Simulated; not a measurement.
# LiAg2Si at 2 levels of theory: results, times and hardware

The system is a crystal of composition LiAg2Si. A run at the r²SCAN level (4 atoms, 8×8×10 k mesh) took 21 s, on 1 thread of an Intel Xeon 6975P-C (Granite Rapids).

Cell: 4 atoms, space group P4/mmm, edges of 4.393, 4.393 and 3.276 Å, angles of 90°, 15.80 Å³ per atom. Single points with forces, stress, Bader charges and fields on a grid, run with an electronic-structure code. Settings: plane waves to 500 eV with PAW; an 8×8×10 k mesh; no spin polarisation. Hardware for each run: 1 thread of an Intel Xeon 6975P-C (Granite Rapids).
- PBE: 18 s; no gap, pressure −0.5 GPa
- r²SCAN: 21 s; no gap, pressure −2.3 GPa

No cost ratio is given, since the runs differ in settings.

The r²SCAN run was launched with `dft run input.yaml --threads 1 --pin off --max-ram 2560MiB --backend cpu --events-out ev --progress --plain --runs-dir out`.

Times are wall-clock times, each measured once on a host shared with other jobs, which makes it rough. The times of the program are those of a development build of December 2026. The results hold for the settings shown, and need not be converged.
